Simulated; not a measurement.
# AlPNH at 11 levels of theory: results, times and hardware

AlPNH has 4 atoms, and is taken here as neutral and with spin multiplicity 5, which need not be its ground state. A run at the CCSDT(Q)/cc-pVTZ level (112 basis functions) finished in 79 s, on one NVIDIA H100 GPU and 2 threads of an AMD EPYC 7R13 (Zen 3). Every run below took under five minutes.

Neighbour distances: P–N 1.69 Å, Al–N 1.84 Å, N–H 1.02 Å. Single points, run with an electronic-structure code. Settings: unrestricted.

| Method | Basis | Energy (hartree) | Correlation energy (hartree) | Wall time | Hardware | Notes |
| --- | --- | --- | --- | --- | --- | --- |
| PBE | cc-pVTZ (112 functions) | −638.68717 | – | 6.0 s | 1 × NVIDIA H100 + 2 threads, AMD EPYC 7R13 (Zen 3) |  |
| r²SCAN | cc-pVTZ (112 functions) | −638.96825 | – | 11 s | 1 × NVIDIA H100 + 2 threads, AMD EPYC 7R13 (Zen 3) |  |
| HF | cc-pVTZ (112 functions) | −637.66138 | – | 8.0 s | 1 thread, AMD EPYC 7R13 (Zen 3) |  |
| B3LYP | cc-pVTZ (112 functions) | −639.07822 | – | 4.4 s | 1 × NVIDIA H100 + 2 threads, AMD EPYC 7R13 (Zen 3) |  |
| PBE0 | cc-pVTZ (112 functions) | −638.74040 | – | 5.5 s | 1 × NVIDIA H100 + 2 threads, AMD EPYC 7R13 (Zen 3) |  |
| ωB97M-V | cc-pVTZ (112 functions) | −638.97839 | – | 4.9 s | 1 × NVIDIA H100 + 2 threads, AMD EPYC 7R13 (Zen 3) |  |
| B2PLYP | cc-pVTZ (112 functions) | −638.76263 | – | 4.8 s | 1 × NVIDIA H100 + 2 threads, AMD EPYC 7R13 (Zen 3) | 11 frozen orbitals |
| MP2 | cc-pVDZ (55 functions) | −637.88671 | −0.27088 | 2.9 s | 1 thread, Arm Neoverse V1 | 11 frozen orbitals; also forces |
| RPA@PBE | cc-pVTZ (112 functions) | −638.23784 | −0.61492 | 6.0 s | 1 × NVIDIA H100 + 2 threads, AMD EPYC 7R13 (Zen 3) | 11 frozen orbitals |
| CCSD(T) | cc-pVTZ (112 functions) | −638.04426 | −0.38286 | 18 s | 1 × NVIDIA H100 + 2 threads, AMD EPYC 7R13 (Zen 3) | 11 frozen orbitals |
| CCSDT(Q) | cc-pVTZ (112 functions) | −638.04637 | −0.38497 | 79 s | 1 × NVIDIA H100 + 2 threads, AMD EPYC 7R13 (Zen 3) | 11 frozen orbitals |

No ratio to PBE/cc-pVTZ is drawn for the higher levels, because of different hardware or settings or searches for a lower state. CCSDT(Q)/cc-pVTZ lies 2.11 millihartree below CCSD(T)/cc-pVTZ.

The CCSDT(Q)/cc-pVTZ run was launched with `dft run in.yaml --threads 2 --pin off --events-out ev --progress --plain --max-ram 24576MiB --backend cuda --devices 0, --max-vram 18GiB`.

Times are wall-clock times, each measured once on a host shared with other jobs, which makes it rough. Other jobs may have used the GPU too. The times of the program are those of a development build of December 2026. Unless noted, its times include a search for a lower state from other starts. The results hold for the settings shown, and need not be converged.
